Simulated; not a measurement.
# VGe64: results and run times by method

The system is a supercell of composition VGe64 with a charge of +2 per cell. A run at the HSE06 level (65 atoms, 1×1×1 shifted k mesh) finished in 87 s, on one NVIDIA GB200 GPU and 8 threads of an Arm Neoverse V2. Every run below took under five minutes.

Cell: 65 atoms, edges of 11.351 Å, angles of 90°, 22.50 Å³ per atom. Single point with forces, populations and analysis of states, run with an electronic-structure code. Settings: plane waves to 420 eV with PAW; a 1×1×1 shifted k mesh; spin-polarised; symmetry off. HSE06 took 87 s on one NVIDIA GB200 GPU and 8 threads of an Arm Neoverse V2. Result: largest force 0.330 eV/Å.

At one k point in this cell, the results of HSE06 may be off.

Starting cell: 65 atoms, edges of 11.351 Å, angles of 90°, 22.50 Å³ per atom. Its atoms' positions may differ from those above. Relaxation of the atoms, run with an electronic-structure code. Further output: populations. Settings: plane waves to 420 eV with PAW; a 1×1×1 shifted k mesh; spin-polarised; symmetry off. PBEsol took 8.8 s on one NVIDIA GB200 GPU and 8 threads of an Arm Neoverse V2. Result: gap 0.32 eV, net moment 3.00 μB.

The HSE06 run was launched with `dft run in.yaml --threads 8 --pin off --max-ram 118750MiB --runs-dir r --events-out ev --progress --plain --backend cuda --devices 0, --max-vram 170GiB`.

Times are wall-clock times, each measured once on a host shared with other jobs, which makes it rough. Other jobs may have used the GPU too. The times of the program are those of a development build of December 2026. With spin, its times can include a search for a lower state. Gaps lie between the cell's highest filled and lowest empty level on the k mesh. The results hold for the settings shown, and need not be converged.
